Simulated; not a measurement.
# MgGeSiH4 at 2 levels of theory: results, times and hardware

MgGeSiH4 has 7 atoms, and is taken here as neutral and with spin multiplicity 1. A run at the r²SCAN-D4/def2-SVP level (88 basis functions) finished in 2.7 s, on 1 thread of an Arm Neoverse V2. Every run below took under ten seconds.

Neighbour distances: Mg–Ge 2.79 Å, Mg–Si 2.42 Å, Ge–H 1.62 to 1.71 Å, Si–H 1.55 to 1.63 Å. Single points, computed with an electronic-structure code. Hardware for each run: 1 thread of an Arm Neoverse V2.

| Method | Basis | Energy (hartree) | Wall time | Notes |
| --- | --- | --- | --- | --- |
| r²SCAN-D4 | def2-SVP (88 functions) | −2568.39098 | 2.7 s | no search from other starts |
| HF | STO-3G (40 functions) | −2536.59113 | 0.22 s |  |

No cost ratio is given, since the runs differ in settings.

The r²SCAN-D4/def2-SVP run was launched with `dft run input.yaml --threads 1 --pin off --max-ram 2610MiB --events-out events.jsonl --progress --plain --runs-dir runs`.

Times are wall-clock times, each measured once on a host shared with other jobs, which makes it rough. The times of the program are those of a development build of December 2026. Unless noted, its times include a search for a lower state from other starts. Results belong to these settings; their convergence is not shown here.
